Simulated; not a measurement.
AlH2O: results and run times by method

AlH2O has 4 atoms, and is taken here with a charge of +1 and with spin multiplicity 1. A run at the CCSD(T)/def2-QZVPP level (187 basis functions) finished in 14 s, on 1 thread of an Arm Neoverse V2. Every run below took under a minute.

Neighbour distances: Al–O 1.70 Å, Al–H 1.61 Å, O–H 0.96 Å. Single points, run with an electronic-structure code.

Method    Basis                       Energy (hartree)  Correlation energy (hartree)  HOMO–LUMO gap (eV)  Wall time  Hardware                   Notes
PBE       cc-pVDZ (42 functions)      −318.32933        –                             2.48                0.76 s     1 thread, AMD EPYC
r²SCAN    cc-pVDZ (42 functions)      −318.48253        –                             –                   1.5 s      1 thread, AMD EPYC
HF        cc-pVDZ (42 functions)      −317.66508        –                             –                   0.79 s     1 thread, AMD EPYC         unrestricted
B3LYP     cc-pVDZ (42 functions)      −318.57028        –                             –                   0.79 s     1 thread, AMD EPYC
PBE0      cc-pVDZ (42 functions)      −318.35087        –                             4.90                0.73 s     1 thread, AMD EPYC
ωB97M-V   cc-pVDZ (42 functions)      −318.51126        –                             9.22                2.5 s      1 thread, AMD EPYC
PBE-QIDH  cc-pVDZ (42 functions)      −318.23192        –                             –                   1.4 s      1 thread, AMD EPYC         6 frozen orbitals
RPA@PBE   cc-pVDZ (42 functions)      −318.03472        −0.39002                      –                   1.7 s      1 thread, AMD EPYC         6 frozen orbitals
CCSD(T)   cc-pVDZ (42 functions)      −317.92566        −0.26057                      –                   0.73 s     1 thread, AMD EPYC         6 frozen orbitals
CCSD(T)   def2-QZVPP (187 functions)  −318.07017        −0.34618                      –                   14 s       1 thread, Arm Neoverse V2  6 frozen orbitals
BCCD(T)   cc-pVDZ (42 functions)      −317.92573        −0.26064                      –                   0.95 s     1 thread, AMD EPYC         6 frozen orbitals
CCSDT(Q)  cc-pVDZ (42 functions)      −317.92690        −0.26181                      –                   6.5 s      1 thread, AMD EPYC         6 frozen orbitals

With matching settings and hardware, PBE-QIDH/cc-pVDZ took about as long as r²SCAN/cc-pVDZ, RPA@PBE/cc-pVDZ about 1.2 times as long and CCSDT(Q)/cc-pVDZ about 4.4 times as long. No ratio to r²SCAN/cc-pVDZ is drawn for some of the others, because of different hardware or settings or a very short run. CCSDT(Q)/cc-pVDZ lies 1.24 millihartree below CCSD(T)/cc-pVDZ.

Another geometry was used too. Neighbour distances: Al–O 1.61 Å, Al–H 1.54 Å, O–H 0.96 Å. Single points, run with an electronic-structure code. Settings: def2-TZVPP (101 functions). Each run used 1 thread of an Arm Neoverse V2.

Method  Energy (hartree)  Correlation energy (hartree)  Wall time  Notes
PBE     −318.41726        –                             0.81 s
MP2     −318.05582        −0.29742                      0.58 s     6 frozen orbitals

No ratio is drawn from the two times, because of a very short run.

The CCSD(T)/def2-QZVPP run was launched with:
    dft run in.yaml --threads 1 --pin off --events-out ev --progress --plain --max-ram 2393MiB

Each time is the wall time of a single run on a host shared with other jobs, which makes it rough. The times of the program are those of a development build of December 2026. Unless noted, its times include a search for a lower state from other starts. Results belong to these settings; their convergence is not shown here.
